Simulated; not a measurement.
# CaSi7O15: results and run times by method

The system is a supercell of composition CaSi7O15 with a charge of +1 per cell. A run at the HSE06 level (23 atoms, 1×1×1 shifted k mesh) finished in 2.2 min, on 8 threads of an Arm Neoverse V2, building on an earlier run. Every run below took under five minutes.

Cell: 23 atoms, edges of 8.726, 8.726 and 7.186 Å, angles of 65.7°, 65.7° and 48.6°, 15.93 Å³ per atom. Single points with forces, run with an electronic-structure code. Settings: a 1×1×1 shifted k mesh; spin-polarised; total moment held. Hardware for each run: 8 threads of an Arm Neoverse V2.
- PBE (plane waves to 550 eV with PAW (an earlier set)): 6.8 s; gap 0.13 eV, largest force 0.036 eV/Å, net moment 1.00 μB
- r²SCAN (plane waves to 500 eV with PAW (an earlier set)): 8.7 s; gap 0.15 eV, largest force 0.630 eV/Å, net moment 1.00 μB
- HSE06 (plane waves to 420 eV with PAW (an earlier set); started from an earlier run; also populations, field gradients and analysis of states): 2.2 min; gap 0.50 eV, largest force 1.102 eV/Å, net moment 1.00 μB

No ratio to PBE is drawn for r²SCAN or HSE06, since the runs differ in settings. At one k point in this cell, the results of HSE06 may be off.

The HSE06 run was launched with `dft run input.yaml --threads 8 --pin off --max-ram 19783MiB --backend cpu --events-out ev --progress --plain --runs-dir out`.

Times are wall-clock times, each measured once on a host shared with other jobs, which makes it rough. The times of the program are those of a development build of December 2026. With spin, its times can include a search for a lower state. Gaps lie between the cell's highest filled and lowest empty level on the k mesh. The 1×1×1 mesh is coarse, and a denser one would cost more. The results hold for the settings shown, and need not be converged.
